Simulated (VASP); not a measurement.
# What PBE and r²SCAN cost for Zr2F

The system is a crystal of composition Zr2F. A run at the r²SCAN level (6 atoms, 10×10×10 k mesh) took 30 min in VASP, with 1 MPI rank on an Intel Xeon.

Cell: 6 atoms, space group I4_1/amd, edges of 5.490 Å, angles of 126.6°, 126.6° and 78.9°, 17.21 Å³ per atom. Single points with forces, stress and fields on a grid, run with VASP 6.6.1. Settings: a 10×10×10 k mesh; no spin polarisation.

| Method | Basis | Gap (eV) | Pressure (GPa) | Largest force (eV/Å) | Wall time | Hardware |
| --- | --- | --- | --- | --- | --- | --- |
| PBE | PAW (F, Zr_sv), 600 eV | none | 0.0 | 0.008 | 9.7 min | 1 MPI rank, AMD EPYC (Zen 5) |
| r²SCAN | PAW (F, Zr_sv), 660 eV | none | −2.1 | 0.112 | 30 min | 1 MPI rank, Intel Xeon |

No cost ratio is given, since the runs differ in hardware and settings. The time of r²SCAN includes a first step with PBE, which took 7.2 min.

Each step of the r²SCAN run was launched with `mpirun -np 1 vasp_std > vasp.out`.

Times are wall-clock times, each measured once on a host shared with other jobs, which makes it rough. The results hold for the settings shown, and need not be converged.
